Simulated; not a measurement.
# The cost of calculations on BSiH3Br

BSiH3Br has 6 atoms, and is taken here with a charge of −1 and with spin multiplicity 1. A run at the CCSD(T)/def2-TZVPPD level (193 basis functions) took 89 s, on 2 threads of an Arm Neoverse V1. Every run below took under five minutes.

Neighbour distances: Si–Br 2.33 Å, B–Si 1.87 Å, Si–H 1.50 Å, B–H 1.20 to 1.21 Å. Single points, run with an electronic-structure code. Settings: def2-TZVPPD (193 functions). Each one ran with 2 threads of an Arm Neoverse V1.

| Method | Energy (hartree) | Correlation energy (hartree) | HOMO–LUMO gap (eV) | Wall time | Notes |
| --- | --- | --- | --- | --- | --- |
| PBE-D4 | −2889.78914 | – | – | 3.1 s |  |
| r²SCAN-D4 | −2890.30582 | – | – | 6.5 s |  |
| B3LYP-D4 | −2890.43241 | – | – | 4.6 s |  |
| PBE0-D4 | −2889.91051 | – | 3.60 | 4.0 s |  |
| ωB97M-V | −2890.17622 | – | – | 16 s |  |
| CCSD(T) | −2888.39496 | −0.58264 | – | 89 s | 15 frozen orbitals |

On like hardware and at like settings, r²SCAN-D4 took about 2.1 times as long as PBE-D4, ωB97M-V about 5.0 times and CCSD(T) about 29 times.

The CCSD(T) run was launched with `dft run in.yaml --threads 2 --pin off --events-out ev --progress --plain --max-ram 4352MiB`.

Each time is the wall time of a single run on a shared host, where other jobs can slow it. The program was a development build of December 2026, and later builds may differ in speed. Unless noted, its times include a search for a lower state from other starts. The results hold for the settings shown, and need not be converged.
